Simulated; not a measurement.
# What PBE and PBE-QIDH cost for Mg5Te5

Mg5Te5 has 10 atoms, and is taken here with a charge of +1 and with spin multiplicity 2. A run at the PBE-QIDH/STO-3G level (180 basis functions) took 78 s, on 4 threads of an Arm Neoverse V2. Every run below took under five minutes.

Neighbour distances: Mg–Te 2.57 to 2.83 Å, Mg–Mg 3.09 to 3.33 Å. Single points, run with an electronic-structure code. Settings: unrestricted; no search from other starts. Hardware for each run: 4 threads of an Arm Neoverse V2.

| Method | Basis | Energy (hartree) | Wall time | Notes |
| --- | --- | --- | --- | --- |
| PBE-D4 | def2-SVP (220 functions) | −2339.81447 | 25 s | core potential; started from an earlier run |
| BHLYP-D4 | def2-SVP (220 functions) | −2340.19585 | 42 s | core potential; started from an earlier run |
| PBE0-D4 | def2-SVP (220 functions) | −2340.00474 | 43 s | core potential |
| PBE-QIDH | STO-3G (180 functions) | −34342.79468 | 78 s | 95 frozen orbitals; scalar-relativistic; also forces |

No ratio to PBE-D4/def2-SVP is drawn for BHLYP-D4/def2-SVP, PBE0-D4/def2-SVP or PBE-QIDH/STO-3G, because of different settings or a start from an earlier run.

The PBE-QIDH/STO-3G run was launched with `dft run in.yaml --threads 4 --pin off --events-out ev --progress --plain --max-ram 6963MiB`.

Times are wall-clock times, each measured once on a host shared with other jobs, which makes it rough. The times of the program are those of a development build of December 2026. The results hold for the settings shown, and need not be converged.
